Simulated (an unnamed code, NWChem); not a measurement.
# How long does RPA@PBE take for C11H20O2?

C11H20O2 (SMILES CC(C)(C)C(=O)CC(=O)C(C)(C)C) has 33 atoms, and is taken here as neutral and with spin multiplicity 1. A run at the RPA@PBE/cc-pVDZ level (282 basis functions) finished in 70 s in the unnamed code, on 1 thread of an Arm Neoverse V1.

Neighbour distances: C–O 1.21 Å, C–C 1.52 to 1.54 Å, C–H 1.09 Å. Single points, run with the unnamed code.
- SVWN5-D3(BJ)-ATM (STO-3G, 85 functions; density fitting; low accuracy setting): 2.1 s on 1 thread of an Arm Neoverse V2; energy −569.28718 hartree, HOMO–LUMO gap 3.21 eV
- HF (3-21G, 157 functions; also forces): 24 s on 1 thread of an Arm Neoverse V2; energy −574.72226 hartree, HOMO–LUMO gap 14.02 eV, dipole 0.53 D
- RPA@PBE (cc-pVDZ, 282 functions; 13 frozen orbitals): 70 s on 1 thread of an Arm Neoverse V1; energy −580.94486 hartree, correlation energy −3.08626 hartree
- CCSD(T) (STO-3G, 85 functions; 13 frozen orbitals; also forces): 3.7 min on 1 thread of an Arm Neoverse V2; energy −571.68668 hartree, correlation energy −0.88053 hartree

No ratio to SVWN5-D3(BJ)-ATM/STO-3G is drawn for RPA@PBE/cc-pVDZ or CCSD(T)/STO-3G, since the runs differ in hardware or settings.

The geometry is the same as above. Single points, run with NWChem 7.3.0.
- B3LYP (6-31G*, 235 functions; Cartesian functions; also forces): energy −581.66921 hartree, HOMO–LUMO gap 5.49 eV, dipole 0.41 D
- CCSD(T) (STO-3G, 85 functions; 13 frozen orbitals): energy −571.68668 hartree, correlation energy −0.88053 hartree

The RPA@PBE/cc-pVDZ run was launched with `dft run input.yaml --threads 1 --pin off --max-ram 3480MiB --events-out events.jsonl --progress --plain --runs-dir runs`.

Each time is the wall time of a single run on a host shared with other jobs, which makes it rough. The unnamed code was a development build of December 2026, and later builds may differ in speed. Unless noted, its times include a search for a lower state from other starts. Results belong to these settings; their convergence is not shown here.
